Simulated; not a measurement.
# How long does CCSD(T) take for CH4NSe?

CH4NSe has 7 atoms, and is taken here with a charge of −1 and with spin multiplicity 1. A run at the CCSD(T)/def2-TZVPPD level (199 basis functions) needed 2.1 min, on 2 threads of an Arm Neoverse V1. Every run below took under five minutes.

Neighbour distances: C–Se 1.95 Å, C–N 1.53 Å, N–H 1.02 to 1.05 Å, C–H 1.10 Å. Single points, run with an electronic-structure code. Settings: def2-TZVPPD (199 functions). Each one ran with 2 threads of an Arm Neoverse V1.

| Method | Energy (hartree) | Correlation energy (hartree) | HOMO–LUMO gap (eV) | Wall time | Notes |
| --- | --- | --- | --- | --- | --- |
| PBE-D4 | −2496.31894 | – | – | 3.3 s |  |
| r²SCAN-D4 | −2496.72164 | – | – | 7.5 s |  |
| B3LYP-D4 | −2496.83922 | – | – | 4.2 s |  |
| PBE0-D4 | −2496.39480 | – | 2.29 | 3.9 s |  |
| ωB97M-V | −2496.60565 | – | – | 15 s |  |
| CCSD(T) | −2495.16153 | −0.73895 | – | 2.1 min | 11 frozen orbitals |

At the same numerical settings on the same kind of machine, r²SCAN-D4 took about 2.3 times as long as PBE-D4, ωB97M-V about 4.4 times and CCSD(T) about 37 times. The highest filled level lies above zero in at least one run, where the extra charge is then held only by the finite basis.

The CCSD(T) run was launched with `dft run in.yaml --threads 2 --pin off --events-out ev --progress --plain --max-ram 4352MiB`.

Times are wall-clock times, each measured once on a shared host, where other jobs can slow it. The program was a development build of December 2026, and later builds may differ in speed. Unless noted, its times include a search for a lower state from other starts. Results belong to these settings; their convergence is not shown here.
